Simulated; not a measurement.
The cost of calculations on C30H26S6

C30H26S6 has 62 atoms, and is taken here with a charge of +1 and with spin multiplicity 2. A run at the PBE0-D4/def2-SVP level (658 basis functions) needed 17 s, on one NVIDIA H100 GPU and 2 threads of an AMD EPYC 7R13 (Zen 3). Every run below took under a minute.

Neighbour distances: C–S 1.72 to 1.75 Å, C–C 1.38 to 1.50 Å, C–H 1.09 to 1.10 Å. Single points, computed with an electronic-structure code. Settings: def2-SVP (658 functions); unrestricted; no search from other starts; density fitting. Each run used one NVIDIA H100 GPU and 2 threads of an AMD EPYC 7R13 (Zen 3).

Method   Energy (hartree)  Wall time  Notes
PBE-D4   −3543.85153       7.5 s      started from an earlier run
PBE0-D4  −3544.13232       17 s

No ratio is drawn from the two times, since the runs differ in settings.

The PBE0-D4 run was launched with:
    dft run in.yaml --threads 2 --pin off --events-out ev --progress --plain --max-ram 32768MiB --backend cuda --devices 0, --max-vram 18GiB

Each time is the wall time of a single run on a shared host, where other jobs can slow it. Other jobs may have used the GPU too. The times of the program are those of a development build of December 2026. The results hold for the settings shown, and need not be converged.
